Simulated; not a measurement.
# CH3AlN: results and run times by method

CH3AlN has 6 atoms, and is taken here as neutral and with spin multiplicity 2. A run at the CCSD(T)/def2-SVP level (61 basis functions) took 3.3 s, on 1 thread of an Arm Neoverse V1.

Neighbour distances: Al–N 1.82 Å, C–N 1.18 Å, Al–H 1.56 to 1.69 Å. Single points, computed with an electronic-structure code. Settings: def2-SVP (61 functions); unrestricted. Each one ran with 1 thread of an Arm Neoverse V1.
- PBE: 2.1 s; energy −336.57545 hartree
- HF: 0.56 s; energy −335.74704 hartree
- B3LYP: 2.3 s; energy −336.86209 hartree
- ωB97M-V: 11 s; energy −336.77921 hartree
- MP2 (7 frozen orbitals): 0.82 s; energy −336.08175 hartree, correlation energy −0.33470 hartree
- CCSD(T) (7 frozen orbitals): 3.3 s; energy −336.12441 hartree, correlation energy −0.37736 hartree

No ratio to PBE is drawn for the higher levels, because of different settings or searches for a lower state. MP2 gives 89 % of the correlation energy of CCSD(T).

The CCSD(T) run was launched with `dft run molecule.yaml --threads 1 --pin off --max-ram 3480MiB --events-out events.jsonl --progress --plain --runs-dir runs`.

Times are wall-clock times, each measured once on a shared host, where other jobs can slow it. The times of the program are those of a development build of December 2026. Unless noted, its times include a search for a lower state from other starts. Results belong to these settings; their convergence is not shown here.
